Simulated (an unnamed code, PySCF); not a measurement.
# How long does CCSD(T) take for C5H9F?

C5H9F (SMILES C=CC(F)CC) has 15 atoms, and is taken here as neutral and with spin multiplicity 1. A run at the CCSD(T)/def2-SVP level (129 basis functions) took 37 s in the unnamed code, on 2 threads of an Arm Neoverse V1.

Neighbour distances: C–F 1.38 Å, C–C 1.32 to 1.53 Å, C–H 1.08 to 1.10 Å. NMR calculations, run with PySCF 2.14.0 (with in-house routines). Settings: density fitting. Each one ran with 1 thread of an Arm Neoverse V2.

| Method | Basis | Mean C shielding (ppm) | Mean H shielding (ppm) | HOMO–LUMO gap (eV) | Notes |
| --- | --- | --- | --- | --- | --- |
| KT2 | aug-pcSseg-1 (237 functions) | 106.1 | 28.25 | 5.66 | continuum solvent, acetonitrile; also field gradients |
| CAM-B3LYP | 6-31G* (102 functions) | 120.0 | 29.18 | 10.71 | continuum solvent, dichloromethane |
| PBE0 | pcSseg-1 (147 functions) | 104.6 | 28.48 | 7.94 | also field gradients and fields on a grid |

No ratio to KT2/aug-pcSseg-1 is drawn for CAM-B3LYP/6-31G* or PBE0/pcSseg-1, since the runs differ in settings.

Another geometry was used too. Neighbour distances: C–F 1.38 Å, C–C 1.33 to 1.52 Å, C–H 1.09 to 1.11 Å. Single points, computed with the unnamed code. Each run used 2 threads of an Arm Neoverse V1.

| Method | Basis | Energy (hartree) | Correlation energy (hartree) | Wall time | Notes |
| --- | --- | --- | --- | --- | --- |
| MP2 | def2-TZVPP (312 functions) | −295.20738 | −1.09297 | 13 s | 6 frozen orbitals |
| CCSD(T) | def2-SVP (129 functions) | −294.74655 | −0.96971 | 37 s | 6 frozen orbitals |

No cost ratio is given, since the runs differ in settings.

Another geometry was used too. Neighbour distances: C–F 1.39 Å, C–C 1.32 to 1.53 Å, C–H 1.08 to 1.10 Å. Single point, computed with the unnamed code. Settings: def2-SVP (129 functions); no search from other starts. r²SCAN-D4 took 2.9 s on 2 threads of an Arm Neoverse V1. Result: energy −295.37628 hartree, HOMO–LUMO gap 6.06 eV.

The CCSD(T)/def2-SVP run was launched with `dft run input.yaml --threads 2 --pin off --max-ram 5220MiB --events-out events.jsonl --progress --plain --runs-dir runs`.

Times are wall-clock times, each measured once on a host shared with other jobs, which makes it rough. The unnamed code was a development build of December 2026, and later builds may differ in speed. Unless noted, its times include a search for a lower state from other starts. Results belong to these settings; their convergence is not shown here.
